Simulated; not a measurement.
# The cost of calculations on SiH3S2O

SiH3S2O has 7 atoms, and is taken here with a charge of +1 and with spin multiplicity 1. A run at the CCSD(T)/def2-TZVPP level (199 basis functions) took 92 s, on 2 threads of an Arm Neoverse V1. Every run below took under five minutes.

Neighbour distances include: S–S 2.04 Å, S–O 1.57 Å, Si–O 1.76 Å, S–H 1.35 to 1.36 Å. Single points, run with an electronic-structure code. Settings: def2-TZVPP (199 functions). Each run used 2 threads of an Arm Neoverse V1.

| Method | Energy (hartree) | Correlation energy (hartree) | HOMO–LUMO gap (eV) | Wall time | Notes |
| --- | --- | --- | --- | --- | --- |
| PBE-D4 | −1162.09001 | – | – | 2.8 s |  |
| r²SCAN-D4 | −1162.52489 | – | – | 7.0 s |  |
| B3LYP-D4 | −1162.71111 | – | – | 3.8 s |  |
| PBE0-D4 | −1162.16830 | – | 4.50 | 4.4 s |  |
| ωB97M-V | −1162.56077 | – | – | 14 s |  |
| CCSD(T) | −1161.12094 | −0.76364 | – | 92 s | 16 frozen orbitals |

On like hardware and at like settings, r²SCAN-D4 took about 2.5 times as long as PBE-D4, ωB97M-V about 5.1 times and CCSD(T) about 33 times.

The CCSD(T) run was launched with `dft run in.yaml --threads 2 --pin off --events-out ev --progress --plain --max-ram 4352MiB`.

Times are wall-clock times, each measured once on a host shared with other jobs, which makes it rough. The program was a development build of December 2026, and later builds may differ in speed. Unless noted, its times include a search for a lower state from other starts. Results belong to these settings; their convergence is not shown here.
